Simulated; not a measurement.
Timings for TiHgS3: PBEsol and r²SCAN

The system is a periodic cell of composition TiHgS3. A relaxation of cell and atoms at the r²SCAN+rVV10 level (10 atoms, 6×6×4 k mesh) took 4.3 min, on 4 threads of an Arm Neoverse V1. Every run below took under five minutes.

Starting cell: 10 atoms, space group P-1, edges of 6.335, 6.348 and 6.848 Å, angles of 103.9°, 104.3° and 120°, 20.84 Å³ per atom. Relaxation of cell and atoms, run with an electronic-structure code. Settings: plane waves to 500 eV with PAW; a 6×6×4 k mesh; no spin polarisation. r²SCAN+rVV10 took 4.3 min on 4 threads of an Arm Neoverse V1. Result: relaxed volume 21.20 Å³/atom, gap 0.39 eV.

Starting cell: 10 atoms, edges of 6.979, 6.979 and 7.619 Å, angles of 90.4°, 116.8° and 119.3°, 27.62 Å³ per atom. Relaxation of cell and atoms, run with an electronic-structure code. Settings: plane waves to 420 eV with PAW; a 4×4×4 k mesh; no spin polarisation. PBEsol took 4.3 min on 4 threads of an Arm Neoverse V1. Result: relaxed volume 20.84 Å³/atom, gap 0.18 eV.

The r²SCAN+rVV10 run was launched with:
    dft run input.yaml --threads 4 --pin off --max-ram 4608MiB --backend cpu --events-out ev --progress --plain --runs-dir out

Each time is the wall time of a single run on a host shared with other jobs, which makes it rough. The program was a development build of December 2026, and later builds may differ in speed. Gaps are read on the k mesh, which can miss the band edges. Results belong to these settings; their convergence is not shown here.
